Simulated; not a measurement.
# How long does PBE0 take for CH6AlSi?

CH6AlSi (SMILES [AlH2][CH2][SiH2+]) has 9 atoms, and is taken here with a charge of +1 and with spin multiplicity 1. A geometry optimisation at the PBE0-D4/def2-TZVP level (141 basis functions) took 60 s, on 2 threads of an Arm Neoverse V1.

Neighbour distances include: Si–C 1.85 Å, Al–C 2.09 Å, Si–H 1.46 Å, Al–H 1.53 Å. Single points, computed with an electronic-structure code. Each run used 1 thread of an Intel Xeon Platinum 8259CL (Cascade Lake).

| Method | Basis | Energy (hartree) | HOMO–LUMO gap (eV) | Wall time | Notes |
| --- | --- | --- | --- | --- | --- |
| r²SCAN-D4 | def2-SVP (80 functions) | −573.02971 | 2.82 | 2.5 s | no search from other starts |
| HF | STO-3G (29 functions) | −565.31495 | – | 0.22 s |  |

No cost ratio is given, since the runs differ in settings.

Neighbour distances at the start include: Si–C 1.85 Å, Al–C 2.09 Å, Si–H 1.46 Å, Al–H 1.53 Å. Geometry optimisation, computed with an electronic-structure code. Settings: def2-TZVP (141 functions). PBE0-D4 took 60 s on 2 threads of an Arm Neoverse V1. Result: energy −573.09114 hartree.

The PBE0-D4/def2-TZVP run was launched with `dft run in.yaml --threads 2 --pin off --events-out ev --progress --plain --max-ram 4352MiB`.

Times are wall-clock times, each measured once on a host shared with other jobs, which makes it rough. The program was a development build of December 2026, and later builds may differ in speed. Unless noted, its times include a search for a lower state from other starts. Results belong to these settings; their convergence is not shown here.
